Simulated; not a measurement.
# The cost of calculations on Zr6H16O20

Zr6H16O20 has 42 atoms, and is taken here with a charge of +1 and with spin multiplicity 2. A run at the PBE0-D4/def2-SVP level (546 basis functions) finished in 22 s, on one NVIDIA H100 GPU and 2 threads of an AMD EPYC 7R13 (Zen 3). Every run below took under a minute.

Neighbour distances: Zr–Zr 3.23 to 4.36 Å, Zr–O 1.94 to 2.43 Å, Zr–H 2.53 Å, O–H 0.97 to 1.02 Å. Single points, run with an electronic-structure code. Settings: def2-SVP (546 functions); unrestricted; no search from other starts; density fitting; core potential. Each one ran with one NVIDIA H100 GPU and 2 threads of an AMD EPYC 7R13 (Zen 3).

| Method | Energy (hartree) | Wall time | Notes |
| --- | --- | --- | --- |
| PBE-D4 | −1795.39268 | 16 s | started from an earlier run |
| PBE0-D4 | −1795.14911 | 22 s |  |
| r²SCANh-D4 | −1796.06657 | 21 s | started from an earlier run |

No ratio to PBE-D4 is drawn for PBE0-D4 or r²SCANh-D4, because of different settings or a start from an earlier run.

The PBE0-D4 run was launched with `dft run in.yaml --threads 2 --pin off --events-out ev --progress --plain --max-ram 22528MiB --backend cuda --devices 0, --max-vram 18GiB`.

Each time is the wall time of a single run on a host shared with other jobs, which makes it rough. Other jobs may have used the GPU too. The program was a development build of December 2026, and later builds may differ in speed. Results belong to these settings; their convergence is not shown here.
